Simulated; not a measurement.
# Sn2SiH3: results and run times by method

Sn2SiH3 (SMILES [SiH3][Sn]#[Sn]) has 6 atoms, and is taken here as neutral and with spin multiplicity 2. A run at the CCSD(T)/def2-SVP level (85 basis functions) took 70 s, on 1 thread of an Intel Xeon Platinum 8259CL (Cascade Lake). Every run below took under five minutes.

Neighbour distances: Sn–Sn 2.63 Å, Sn–Si 2.61 Å, Si–H 1.49 Å. Single points, run with an electronic-structure code. Settings: unrestricted; core potential. Each one ran with 1 thread of an Intel Xeon Platinum 8259CL (Cascade Lake).

| Method | Basis | Energy (hartree) | Correlation energy (hartree) | Wall time | Notes |
| --- | --- | --- | --- | --- | --- |
| MP2 | def2-TZVPP (184 functions) | −718.10108 | −0.71184 | 3.3 min | 13 frozen orbitals |
| CCSD(T) | def2-SVP (85 functions) | −717.60453 | −0.32949 | 70 s | 13 frozen orbitals |

No cost ratio is given, since the runs differ in settings. ⟨S²⟩ of the unrestricted determinant reaches 1.44, against 0.75 for a pure spin state. The T1 diagnostic reaches 0.048, so coupled cluster is less dependable here than usual.

The CCSD(T)/def2-SVP run was launched with `dft run input.yaml --threads 1 --pin off --max-ram 2610MiB --events-out events.jsonl --progress --plain --runs-dir runs`.

Times are wall-clock times, each measured once on a shared host, where other jobs can slow it. The program was a development build of December 2026, and later builds may differ in speed. Unless noted, its times include a search for a lower state from other starts. The results hold for the settings shown, and need not be converged.
